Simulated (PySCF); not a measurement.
# C6H9O2P: results and run times by method

C6H9O2P (SMILES C#CCP(=O)(O)CC=C) has 18 atoms, and is taken here as neutral and with spin multiplicity 1. An NMR calculation at the PBE0/pcSseg-1 level (205 basis functions) needed 32 s in PySCF, on 1 thread of an Arm Neoverse V2. Every run below took under a minute.

Neighbour distances include: P–O 1.49 to 1.63 Å, C–P 1.82 to 1.83 Å, C–C 1.21 to 1.49 Å, O–H 0.97 Å. NMR calculations, computed with PySCF 2.14.0 (with in-house routines). Settings: pcSseg-1 (205 functions); density fitting. Each one ran with 1 thread of an Arm Neoverse V2.
- PBE0 (continuum solvent, tetrahydrofuran): 32 s; mean C shielding 103.4 ppm, mean H shielding 27.44 ppm, HOMO–LUMO gap 7.36 eV
- ωB97X-D: 40 s; mean C shielding 103.6 ppm, mean H shielding 27.86 ppm, HOMO–LUMO gap 10.94 eV

No ratio is drawn from the two times, since the runs differ in settings.

Times are wall-clock times, each measured once on a shared host, where other jobs can slow it. The results hold for the settings shown, and need not be converged.
